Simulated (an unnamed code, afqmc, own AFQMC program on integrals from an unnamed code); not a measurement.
The cost of calculations on AlSiH2

AlSiH2 has 4 atoms, and is taken here with a charge of +1 and with spin multiplicity 3, which need not be its ground state. A run at the CCSDT(Q)/cc-pVTZ level (96 basis functions) finished in 18 s in the unnamed code, on one NVIDIA H100 GPU and 2 threads of an AMD EPYC 7R13 (Zen 3).

Neighbour distances: Al–Si 2.41 Å, Al–H 1.58 Å. Single points, computed with the unnamed code.

Method          Basis                       Energy (hartree)  Correlation energy (hartree)  Wall time  Hardware                                            Notes
PBE             cc-pVTZ (96 functions)      −532.43958        –                             9.5 s      1 × NVIDIA H100 + 2 threads, AMD EPYC 7R13 (Zen 3)  unrestricted
r²SCAN          cc-pVTZ (96 functions)      −532.67129        –                             7.5 s      1 × NVIDIA H100 + 2 threads, AMD EPYC 7R13 (Zen 3)  unrestricted; also forces
HF              cc-pVTZ (96 functions)      −531.67805        –                             2.6 s      1 thread, AMD EPYC 7R13 (Zen 3)                     unrestricted
B3LYP           cc-pVTZ (96 functions)      −532.77279        –                             1.7 s      1 × NVIDIA H100 + 2 threads, AMD EPYC 7R13 (Zen 3)  unrestricted
r²SCANh         cc-pVTZ (96 functions)      −532.66782        –                             2.0 s      1 × NVIDIA H100 + 2 threads, AMD EPYC 7R13 (Zen 3)  unrestricted
ωB97M-V         cc-pVTZ (96 functions)      −532.68418        –                             3.9 s      1 × NVIDIA H100 + 2 threads, AMD EPYC 7R13 (Zen 3)  unrestricted; also forces
B2PLYP          cc-pVTZ (96 functions)      −532.49028        –                             2.9 s      1 × NVIDIA H100 + 2 threads, AMD EPYC 7R13 (Zen 3)  10 frozen orbitals; unrestricted
MP2             cc-pVDZ (46 functions)      −531.76048        −0.10176                      0.87 s     1 thread, Arm Neoverse V1                           10 frozen orbitals; unrestricted
RPA@PBE         cc-pVTZ (96 functions)      −531.95922        −0.31131                      9.5 s      1 × NVIDIA H100 + 2 threads, AMD EPYC 7R13 (Zen 3)  10 frozen orbitals; unrestricted
SC-NEVPT2(6,7)  STO-3G (20 functions)       −525.58868        –                             8.0 s      1 thread, Arm Neoverse V1                           restricted open-shell; also forces
CCSD(T)         cc-pVTZ (96 functions)      −531.84237        −0.16430                      8.0 s      1 × NVIDIA H100 + 2 threads, AMD EPYC 7R13 (Zen 3)  10 frozen orbitals; unrestricted; also forces
CCSD(T)         def2-QZVPP (200 functions)  −531.85666        −0.17127                      15 s       1 × NVIDIA H100 + 1 thread, AMD EPYC 7R13 (Zen 3)   10 frozen orbitals; unrestricted
CCSDT           STO-3G (20 functions)       −526.38777        −0.06612                      1.4 s      1 thread, Arm Neoverse V1                           10 frozen orbitals; restricted open-shell; scalar-relativistic
CCSDT(Q)        cc-pVTZ (96 functions)      −531.84405        −0.16598                      18 s       1 × NVIDIA H100 + 2 threads, AMD EPYC 7R13 (Zen 3)  10 frozen orbitals; unrestricted
CCSDTQ          6-31G (30 functions)        −531.67155        −0.07831                      33 s       1 thread, Arm Neoverse V1                           10 frozen orbitals; restricted open-shell
full CI         6-31G (30 functions)        −531.67155        –                             61 s       1 thread, Arm Neoverse V1                           10 frozen orbitals; restricted open-shell

No ratio to PBE/cc-pVTZ is drawn for the higher levels, because of different hardware or settings or searches for a lower state. CCSDT(Q)/cc-pVTZ lies 1.68 millihartree below CCSD(T)/cc-pVTZ.

The geometry is the same as above. Single point, run with afqmc (an in-house AFQMC program). Settings: cc-pVDZ (46 functions); unrestricted; 8 correlated electrons; integrals made beforehand. AFQMC/HF (phaseless, with the HF trial state; statistical error 1.25 millihartree) result: energy −531.79974 hartree.

The CCSDT(Q)/cc-pVTZ run was launched with:
    dft run in.yaml --threads 2 --pin off --events-out ev --progress --plain --max-ram 15360MiB --backend cuda --devices 0, --max-vram 18GiB

Each time is the wall time of a single run on a shared host, where other jobs can slow it. Other jobs may have used the GPU too. The times of the unnamed code are those of a development build of December 2026. Unless noted, its times include a search for a lower state from other starts. The results hold for the settings shown, and need not be converged.
